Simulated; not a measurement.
# What PBE and CCSD(T) cost for CH3AuOSi

CH3AuOSi has 7 atoms, and is taken here as neutral and with spin multiplicity 1. A run at the CCSD(T)/def2-TZVPP level (202 basis functions) took 51 s, on 4 threads of an Intel Xeon Platinum 8488C (Sapphire Rapids), building on an earlier run.

Neighbour distances: Au–Si 2.40 Å, Au–C 2.02 Å, C–O 1.15 Å, Si–H 1.51 Å. Single points, run with an electronic-structure code. Settings: no search from other starts; core potential; started from an earlier run. Hardware for each run: 4 threads of an Intel Xeon Platinum 8488C (Sapphire Rapids).

| Method | Basis | Energy (hartree) | Correlation energy (hartree) | HOMO–LUMO gap (eV) | Wall time | Notes |
| --- | --- | --- | --- | --- | --- | --- |
| BLYP-D4 | def2-TZVP (157 functions) | −540.42298 | – | 3.20 | 0.90 s |  |
| PBE-D4 | def2-TZVP (157 functions) | −540.21945 | – | 3.22 | 0.80 s |  |
| r²SCAN-D4 | def2-TZVP (157 functions) | −540.42327 | – | 3.59 | 1.4 s |  |
| BHLYP-D4 | def2-TZVP (157 functions) | −540.24584 | – | 6.73 | 1.1 s |  |
| PBE0-D4 | def2-TZVP (157 functions) | −540.19216 | – | 5.01 | 0.95 s |  |
| r²SCAN0-D4 | def2-TZVP (157 functions) | −540.33365 | – | 5.26 | 1.6 s |  |
| B2PLYP | def2-TZVP (157 functions) | −540.05040 | – | – | 1.9 s | 7 frozen orbitals |
| MP2 | def2-TZVP (157 functions) | −539.23085 | −0.95164 | – | 0.95 s | 7 frozen orbitals |
| RPA@PBE | def2-TZVP (157 functions) | −539.59504 | −1.38270 | – | 1.9 s | 7 frozen orbitals |
| CCSD(T) | def2-TZVPP (202 functions) | −539.44581 | −1.16546 | – | 51 s | 7 frozen orbitals |

No ratio to PBE-D4/def2-TZVP is drawn for the higher levels, because of different settings or a start from an earlier run.

The CCSD(T)/def2-TZVPP run was launched with `dft run in.yaml --threads 4 --pin off --events-out ev --progress --plain --max-ram 3916MiB`.

Each time is the wall time of a single run on a shared host, where other jobs can slow it. The program was a development build of December 2026, and later builds may differ in speed. Results belong to these settings; their convergence is not shown here.
